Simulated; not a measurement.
# The cost of calculations on Li9N2

Li9N2 has 11 atoms, and is taken here as neutral and with spin multiplicity 2. A run at the CCSD(T)/def2-SVP level (109 basis functions) needed 64 s, on 4 threads of an AMD EPYC 7B13 (Zen 3), building on an earlier run.

Neighbour distances: N–N 1.22 Å, Li–N 1.84 to 2.12 Å, Li–Li 2.81 to 3.20 Å. Single points, run with an electronic-structure code. Settings: unrestricted; no search from other starts; started from an earlier run. Each run used 4 threads of an AMD EPYC 7B13 (Zen 3).

| Method | Basis | Energy (hartree) | Correlation energy (hartree) | Dipole (D) | Wall time | Notes |
| --- | --- | --- | --- | --- | --- | --- |
| PBE-D4 | def2-TZVP (188 functions) | −176.94024 | – | 1.90 | 4.1 s | also forces |
| revPBE-D4 | def2-TZVP (188 functions) | −177.23805 | – | – | 3.7 s |  |
| r²SCAN-D4 | def2-TZVP (188 functions) | −177.14673 | – | – | 18 s |  |
| B3LYP-D4 | def2-TZVP (188 functions) | −177.29958 | – | – | 5.5 s |  |
| PBE0-D4 | def2-TZVP (188 functions) | −176.95767 | – | – | 11 s |  |
| ωB97M-V | def2-TZVP (188 functions) | −177.10494 | – | – | 36 s |  |
| MP2 | def2-TZVP (188 functions) | −176.71665 | −0.73923 | – | 5.0 s | 2 frozen orbitals |
| CCSD(T) | def2-SVP (109 functions) | −176.29221 | −0.50312 | – | 64 s | 2 frozen orbitals |

No ratio to PBE-D4/def2-TZVP is drawn for the higher levels, since the runs differ in settings. ⟨S²⟩ of the unrestricted determinant reaches 2.84, against 0.75 for a pure spin state. The T1 diagnostic reaches 0.093, so coupled cluster is less dependable here than usual.

The CCSD(T)/def2-SVP run was launched with `dft run in.yaml --threads 4 --pin off --events-out ev --progress --plain --max-ram 4787MiB`.

Times are wall-clock times, each measured once on a shared host, where other jobs can slow it. The times of the program are those of a development build of December 2026. Results belong to these settings; their convergence is not shown here.
